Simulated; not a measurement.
# C7H3NS: results and run times by method

C7H3NS (SMILES C#Cc1cscc1C#N) has 12 atoms, and is taken here as neutral and with spin multiplicity 1. A run at the CCSD(T)/def2-SVP level (145 basis functions) needed 2.6 min, on 2 threads of an AMD EPYC (Zen 3). Every run below took under five minutes.

Neighbour distances: C–S 1.72 to 1.73 Å, C–N 1.17 Å, C–C 1.22 to 1.46 Å, C–H 1.08 to 1.10 Å. Single points, run with an electronic-structure code. Each run used 2 threads of an AMD EPYC (Zen 3).
- MP2 (def2-TZVPP, 332 functions; 13 frozen orbitals): 64 s; energy −720.26679 hartree, correlation energy −1.43545 hartree
- CCSD(T) (def2-SVP, 145 functions; 13 frozen orbitals): 2.6 min; energy −719.59942 hartree, correlation energy −1.26895 hartree

No ratio is drawn from the two times, since the runs differ in settings.

Another geometry was used too. Neighbour distances: C–S 1.71 to 1.72 Å, C–N 1.15 Å, C–C 1.20 to 1.44 Å, C–H 1.05 to 1.07 Å. Single point, computed with an electronic-structure code. Settings: def2-SVP (145 functions); no search from other starts. r²SCAN-D4 took 8.1 s on 2 threads of an AMD EPYC (Zen 3). Result: energy −720.81763 hartree, HOMO–LUMO gap 4.16 eV.

The CCSD(T)/def2-SVP run was launched with `dft run input.yaml --threads 2 --pin off --max-ram 5220MiB --events-out events.jsonl --progress --plain --runs-dir runs`.

Times are wall-clock times, each measured once on a shared host, where other jobs can slow it. The times of the program are those of a development build of December 2026. Unless noted, its times include a search for a lower state from other starts. Results belong to these settings; their convergence is not shown here.
